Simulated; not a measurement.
# C2H7AlBe at 3 levels of theory: results, times and hardware

C2H7AlBe (SMILES [BeH][CH2][AlH][CH3]) has 11 atoms, and is taken here as neutral and with spin multiplicity 1. A run at the CCSD(T)/def2-TZVP level (160 basis functions) finished in 23 s, on 2 threads of an Arm Neoverse V1. Every run below took under a minute.

Neighbour distances include: Al–C 1.95 to 1.96 Å, Be–C 1.66 Å, Al–H 1.59 Å, C–H 1.10 to 1.11 Å. Single points, computed with an electronic-structure code. Each run used 2 threads of an Arm Neoverse V1.
- PBE0 (def2-TZVPD, 202 functions; also forces): 5.4 s; energy −337.38144 hartree, HOMO–LUMO gap 6.63 eV, dipole 1.05 D
- CCSD(T) (def2-TZVP, 160 functions; 7 frozen orbitals): 23 s; energy −336.96229 hartree, correlation energy −0.56394 hartree

No ratio is drawn from the two times, since the runs differ in settings.

Another geometry was used too. Neighbour distances include: Al–C 1.98 to 1.99 Å, Be–C 1.70 Å, Al–H 1.57 Å, C–H 1.10 Å. Single point, computed with an electronic-structure code. Settings: def2-SVP (90 functions); no search from other starts. r²SCAN-D4 took 1.5 s on 2 threads of an Arm Neoverse V1. Result: energy −337.33688 hartree.

The CCSD(T)/def2-TZVP run was launched with `dft run input.yaml --threads 2 --pin off --max-ram 4350MiB --events-out events.jsonl --progress --plain --runs-dir runs`.

Each time is the wall time of a single run on a shared host, where other jobs can slow it. The times of the program are those of a development build of December 2026. Unless noted, its times include a search for a lower state from other starts. The results hold for the settings shown, and need not be converged.
